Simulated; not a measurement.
# The cost of calculations on NaLa36O54

The system is a supercell of composition NaLa36O54 with a charge of +1 per cell. A run at the HSE06 level (91 atoms, 1×1×1 k mesh) finished in 9.7 min, on 8 threads of an Intel Xeon Platinum 8259CL (Cascade Lake), building on an earlier run.

Cell: 91 atoms, edges of 11.822, 11.822 and 12.376 Å, angles of 90°, 90° and 120°, 16.46 Å³ per atom. Single points with forces, run with an electronic-structure code. Settings: no spin polarisation.

| Method | Basis | k mesh | Gap (eV) | Largest force (eV/Å) | Wall time | Hardware | Notes |
| --- | --- | --- | --- | --- | --- | --- | --- |
| PBE | PAW (an earlier set), 420 eV | 2×2×2 shifted | 3.88 | 0.027 | 2.7 min | 8 threads, Intel Xeon Platinum 8259CL (Cascade Lake) | started from an earlier run; also populations and analysis of states |
| r²SCAN | PAW (an earlier set), 500 eV | 1×1×1 | 4.21 | 0.060 | 31 s | 8 threads, Intel Xeon Platinum 8259CL (Cascade Lake) |  |
| HSE06 | PAW (an earlier set), 420 eV | 1×1×1 | 5.26 | 0.163 | 9.7 min | 8 threads, Intel Xeon Platinum 8259CL (Cascade Lake) | started from an earlier run; also populations and analysis of states |
| HSE06 | PAW (an earlier set), 420 eV | 1×1×1 | 5.26 | 0.163 | 71 s | 1 × NVIDIA H100 + 4 threads, AMD EPYC 7R13 (Zen 3) | started from an earlier run; also populations and analysis of states |

No ratio to PBE is drawn for r²SCAN, HSE06 (CPU) or HSE06 (GPU), since the runs differ in hardware or settings.

The HSE06 (CPU) run was launched with `dft run input.yaml --threads 8 --pin off --max-ram 19783MiB --backend cpu --events-out ev --progress --plain --runs-dir out`.

Times are wall-clock times, each measured once on a host shared with other jobs, which makes it rough. Other jobs may have used the GPU too. The program was a development build of December 2026, and later builds may differ in speed. Gaps lie between the cell's highest filled and lowest empty level on the k mesh. The results hold for the settings shown, and need not be converged.
